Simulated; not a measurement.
# How long does r²SCAN take for MgGaSiH4?

MgGaSiH4 has 7 atoms, and is taken here with a charge of −1 and with spin multiplicity 3, which need not be its ground state. A run at the r²SCAN-D4/def2-SVPD level (115 basis functions) needed 5.7 s, on 2 threads of an Arm Neoverse V2. Every run below took under ten seconds.

Neighbour distances: Ga–Si 2.64 Å, Mg–Ga 3.28 Å, Mg–Si 2.97 Å, Si–H 1.54 Å. No bond of normal length joins MgGaSiH, H, H and H, which come within 2.39 Å. Single points, computed with an electronic-structure code. Settings: unrestricted. Hardware for each run: 2 threads of an Arm Neoverse V2.
- r²SCAN-D4 (def2-SVPD, 115 functions; no search from other starts): 5.7 s; energy −2416.22116 hartree
- HF (STO-3G, 40 functions): 4.2 s; energy −2385.47765 hartree

No ratio is drawn from the two times, since the runs differ in settings. ⟨S²⟩ of the unrestricted determinant reaches 3.20, against 2.00 for a pure spin state.

The r²SCAN-D4/def2-SVPD run was launched with `dft run input.yaml --threads 2 --pin off --max-ram 4350MiB --events-out events.jsonl --progress --plain --runs-dir runs`.

Each time is the wall time of a single run on a host shared with other jobs, which makes it rough. The times of the program are those of a development build of December 2026. Unless noted, its times include a search for a lower state from other starts. The results hold for the settings shown, and need not be converged.
